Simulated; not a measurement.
Timings for C9H24AlAs: PBE, PBE0 and more

C9H24AlAs has 35 atoms, and is taken here as neutral and with spin multiplicity 3, which need not be its ground state. A run at the PBE0-D4/def2-SVP level (296 basis functions) took 2.0 min, on 4 threads of an Arm Neoverse V1. Every run below took under five minutes.

Neighbour distances include: Al–As 2.62 Å, C–As 1.96 Å, Al–C 2.01 Å, C–C 1.54 Å. Single points, computed with an electronic-structure code. Settings: def2-SVP (296 functions); unrestricted; no search from other starts. Each run used 4 threads of an Arm Neoverse V1.

Method     Energy (hartree)  Wall time  Notes
PBE-D4     −2833.95723       59 s       started from an earlier run
r²SCAN-D4  −2834.66362       1.8 min    started from an earlier run
PBE0-D4    −2834.11200       2.0 min

No ratio to PBE-D4 is drawn for r²SCAN-D4 or PBE0-D4, because of different settings or a start from an earlier run.

The PBE0-D4 run was launched with:
    dft run in.yaml --threads 4 --pin off --events-out ev --progress --plain --max-ram 6963MiB

Each time is the wall time of a single run on a shared host, where other jobs can slow it. The program was a development build of December 2026, and later builds may differ in speed. The results hold for the settings shown, and need not be converged.
